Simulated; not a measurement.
# What PBE and PBE0 cost for C2H2SSi

C2H2SSi has 6 atoms, and is taken here as neutral and with spin multiplicity 1. A geometry optimisation at the PBE0-D4/def2-SVPD level (107 basis functions) finished in 41 s, on 1 thread of an Arm Neoverse V2. Every run below took under a minute.

Neighbour distances at the start include: Si–S 2.44 Å, C–S 1.84 to 2.06 Å, Si–C 1.89 Å, C–C 1.31 Å. Geometry optimisations, run with an electronic-structure code. Settings: def2-SVPD (107 functions). Each run used 1 thread of an Arm Neoverse V2.

| Method | Energy (hartree) | Dipole (D) | Wall time |
| --- | --- | --- | --- |
| PBE-D4 | −764.29226 | 1.62 | 17 s |
| PBE0-D4 | −764.34628 | 1.81 | 41 s |

No ratio is drawn from the two times, because of possibly different numbers of steps.

The PBE0-D4 run was launched with `dft run input.yaml --threads 1 --pin off --max-ram 2560MiB --backend cpu --events-out ev --progress --plain --runs-dir out`.

Each time is the wall time of a single run on a shared host, where other jobs can slow it. The times of the program are those of a development build of December 2026. Unless noted, its times include a search for a lower state from other starts. Results belong to these settings; their convergence is not shown here.
